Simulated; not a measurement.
# The cost of calculations on C2NaOTe

C2NaOTe has 5 atoms, and is taken here with a charge of −1 and with spin multiplicity 1. A run at the r²SCAN-D4/def2-SVPD level (116 basis functions) needed 2.8 s, on 2 threads of an Arm Neoverse V1. Every run below took under ten seconds.

Neighbour distances include: Na–Te 2.99 Å, Te–O 2.15 Å, Na–C 2.22 to 2.31 Å, C–O 1.32 Å. Single points, computed with an electronic-structure code. Hardware for each run: 2 threads of an Arm Neoverse V1.
- r²SCAN-D4 (def2-SVPD, 116 functions; no search from other starts; core potential): 2.8 s; energy −581.54756 hartree
- HF (STO-3G, 51 functions): 0.38 s; energy −6855.42595 hartree

No cost ratio is given, since the runs differ in settings.

The r²SCAN-D4/def2-SVPD run was launched with `dft run input.yaml --threads 2 --pin off --max-ram 4350MiB --events-out events.jsonl --progress --plain --runs-dir runs`.

Each time is the wall time of a single run on a shared host, where other jobs can slow it. The times of the program are those of a development build of December 2026. Unless noted, its times include a search for a lower state from other starts. The results hold for the settings shown, and need not be converged.
